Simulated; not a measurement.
# The cost of calculations on CH7AsBNSi

CH7AsBNSi has 12 atoms, and is taken here as neutral and with spin multiplicity 1. A run at the CCSD(T)/def2-TZVPP level (281 basis functions) took 5.8 min, on 4 threads of an Arm Neoverse V2. Every run below took under ten minutes.

Neighbour distances include: Si–As 2.40 Å, As–N 1.94 Å, B–Si 2.01 Å, C–N 1.30 Å. Single points, computed with an electronic-structure code. Hardware for each run: 4 threads of an Arm Neoverse V2.

| Method | Basis | Energy (hartree) | Correlation energy (hartree) | HOMO–LUMO gap (eV) | Dipole (D) | Wall time | Notes |
| --- | --- | --- | --- | --- | --- | --- | --- |
| PBE-D4 | def2-TZVPP (281 functions) | −2646.69109 | – | 3.26 | 3.76 | 3.2 s | also forces |
| r²SCAN-D4 | def2-TZVPP (281 functions) | −2647.22298 | – | 3.65 | 3.77 | 7.0 s | also forces |
| B3LYP-D4 | def2-TZVPP (281 functions) | −2647.41874 | – | 4.86 | 3.84 | 7.5 s | also forces |
| PBE0-D4 | def2-TZVPP (281 functions) | −2646.79547 | – | 5.28 | – | 4.5 s |  |
| ωB97X-V | def2-TZVPP (281 functions) | −2647.03964 | – | 9.69 | – | 12 s |  |
| B2PLYP | def2-TZVPP (281 functions) | −2646.72029 | – | – | – | 8.5 s | 17 frozen orbitals |
| MP2 | def2-QZVPP (540 functions) | −2645.49180 | −1.19560 | – | – | 36 s | 17 frozen orbitals |
| CCSD(T) | def2-TZVPP (281 functions) | −2645.19822 | −0.96127 | – | – | 5.8 min | 17 frozen orbitals |

At the same numerical settings on the same kind of machine, r²SCAN-D4/def2-TZVPP took about 2.2 times as long as PBE-D4/def2-TZVPP, and B3LYP-D4/def2-TZVPP about 2.3 times. No ratio to PBE-D4/def2-TZVPP is drawn for the other higher levels, since the runs differ in settings.

The CCSD(T)/def2-TZVPP run was launched with `dft run in.yaml --threads 4 --pin off --events-out ev --progress --plain --max-ram 10444MiB`.

Times are wall-clock times, each measured once on a host shared with other jobs, which makes it rough. The program was a development build of December 2026, and later builds may differ in speed. Unless noted, its times include a search for a lower state from other starts. Results belong to these settings; their convergence is not shown here.
